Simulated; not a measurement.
# C2H7Bi at 3 levels of theory: results, times and hardware

C2H7Bi has 10 atoms, and is taken here with a charge of +1 and with spin multiplicity 2. A run at the PBE0-D4/def2-TZVP level (154 basis functions) finished in 2.9 s, on 4 threads of an Arm Neoverse V1, building on an earlier run. Every run below took under ten seconds.

Neighbour distances: C–Bi 2.31 Å, C–C 1.52 Å, Bi–H 1.80 Å, C–H 1.10 Å. Single points, run with an electronic-structure code. Settings: def2-TZVP (154 functions); unrestricted; no search from other starts; core potential; started from an earlier run. Hardware for each run: 4 threads of an Arm Neoverse V1.

| Method | Energy (hartree) | Wall time |
| --- | --- | --- |
| PBE-D4 | −294.64822 | 2.1 s |
| r²SCAN-D4 | −294.78143 | 5.5 s |
| PBE0-D4 | −294.63429 | 2.9 s |

No ratio to PBE-D4 is drawn for r²SCAN-D4 or PBE0-D4, because of a start from an earlier run.

The PBE0-D4 run was launched with `dft run in.yaml --threads 4 --pin off --events-out ev --progress --plain --max-ram 3916MiB`.

Each time is the wall time of a single run on a host shared with other jobs, which makes it rough. The program was a development build of December 2026, and later builds may differ in speed. Results belong to these settings; their convergence is not shown here.
